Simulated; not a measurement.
# C2H10B2Si: results and run times by method

C2H10B2Si (SMILES BC(C)B[SiH3]) has 15 atoms, and is taken here as neutral and with spin multiplicity 1. A run at the CCSD(T)/def2-TZVPP level (306 basis functions) needed 11 min, on 4 threads of an AMD EPYC 7R43 (Zen 3).

Neighbour distances include: B–Si 2.02 Å, C–C 1.52 Å, B–C 1.54 to 1.56 Å, Si–H 1.49 Å. Single points, run with an electronic-structure code. Hardware for each run: 4 threads of an AMD EPYC 7R43 (Zen 3).

| Method | Basis | Energy (hartree) | Correlation energy (hartree) | HOMO–LUMO gap (eV) | Dipole (D) | Wall time | Notes |
| --- | --- | --- | --- | --- | --- | --- | --- |
| PBE-D4 | def2-TZVPP (306 functions) | −421.06280 | – | 3.76 | 1.45 | 3.3 s | also forces |
| r²SCAN-D4 | def2-TZVPP (306 functions) | −421.30448 | – | 4.32 | 1.43 | 5.5 s | also forces |
| B3LYP-D4 | def2-TZVPP (306 functions) | −421.48153 | – | 5.55 | 1.38 | 7.5 s | also forces |
| PBE0-D4 | def2-TZVPP (306 functions) | −421.12805 | – | 5.93 | – | 3.7 s |  |
| ωB97X-V | def2-TZVPP (306 functions) | −421.34511 | – | 10.46 | – | 11 s |  |
| B2PLYP | def2-TZVPP (306 functions) | −421.15968 | – | – | – | 7.5 s | 9 frozen orbitals |
| MP2 | def2-QZVPP (598 functions) | −420.60813 | −0.72543 | – | – | 31 s | 9 frozen orbitals |
| CCSD(T) | def2-TZVPP (306 functions) | −420.65017 | −0.78271 | – | – | 11 min | 9 frozen orbitals |

With matching settings and hardware, r²SCAN-D4/def2-TZVPP took about 1.7 times as long as PBE-D4/def2-TZVPP, and B3LYP-D4/def2-TZVPP about 2.3 times. No ratio to PBE-D4/def2-TZVPP is drawn for the other higher levels, since the runs differ in settings.

The CCSD(T)/def2-TZVPP run was launched with `dft run in.yaml --threads 4 --pin off --events-out ev --progress --plain --max-ram 10444MiB`.

Each time is the wall time of a single run on a host shared with other jobs, which makes it rough. The program was a development build of December 2026, and later builds may differ in speed. Unless noted, its times include a search for a lower state from other starts. The results hold for the settings shown, and need not be converged.
